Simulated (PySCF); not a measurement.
How long does PBE0 take for C8H8O?

C8H8O (SMILES CC=CC#CC=CC=O) has 17 atoms, and is taken here as neutral and with spin multiplicity 1. An NMR calculation at the PBE0/pcSseg-1 level (193 basis functions) needed 35 s in PySCF, on 1 thread of an Intel Xeon at 2.7 GHz.

Neighbour distances: C–O 1.21 Å, C–C 1.22 to 1.49 Å, C–H 1.09 to 1.12 Å. NMR calculations, computed with PySCF 2.14.0 (with in-house routines). Settings: pcSseg-1 (193 functions); density fitting. Each one ran with 1 thread of an Intel Xeon at 2.7 GHz.

Method   Mean C shielding (ppm)  Mean H shielding (ppm)  HOMO–LUMO gap (eV)  Wall time  Notes
PBE0     61.3                    25.91                   4.15                35 s       continuum solvent, methanol
ωB97X-D  62.3                    26.14                   7.45                44 s       continuum solvent, chloroform

No cost ratio is given, since the runs differ in settings.

Times are wall-clock times, each measured once on a shared host, where other jobs can slow it. The results hold for the settings shown, and need not be converged.
